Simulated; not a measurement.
What RPBE and r²SCAN cost for In16As17H3

The system is a slab of composition In16As17H3. A run at the r²SCAN+rVV10 level (36 atoms, 2×2×1 k mesh) finished in 2.1 min, on 8 threads of an Intel Xeon 6975P-C (Granite Rapids). Every run below took under five minutes.

Cell: 36 atoms, edges of 8.567, 12.116 and 21.925 Å, angles of 90°. Single points with forces, computed with an electronic-structure code. Settings: a 2×2×1 k mesh; no spin polarisation. Hardware for each run: 8 threads of an Intel Xeon 6975P-C (Granite Rapids).

Method         Basis        Gap (eV)  Largest force (eV/Å)  Wall time
RPBE           PAW, 420 eV  0.49      1.385                 12 s
revPBE-D3(BJ)  PAW, 420 eV  0.48      1.162                 12 s
r²SCAN+rVV10   PAW, 500 eV  0.64      1.363                 2.1 min

No ratio to RPBE is drawn for r²SCAN+rVV10, since the runs differ in settings. The forces show that the atoms are well away from equilibrium.

The r²SCAN+rVV10 run was launched with:
    dft run input.yaml --threads 8 --pin off --max-ram 15360MiB --backend cpu --events-out ev --progress --plain --runs-dir out

Times are wall-clock times, each measured once on a host shared with other jobs, which makes it rough. The times of the program are those of a development build of December 2026. Gaps lie between the cell's highest filled and lowest empty level on the k mesh. Results belong to these settings; their convergence is not shown here.
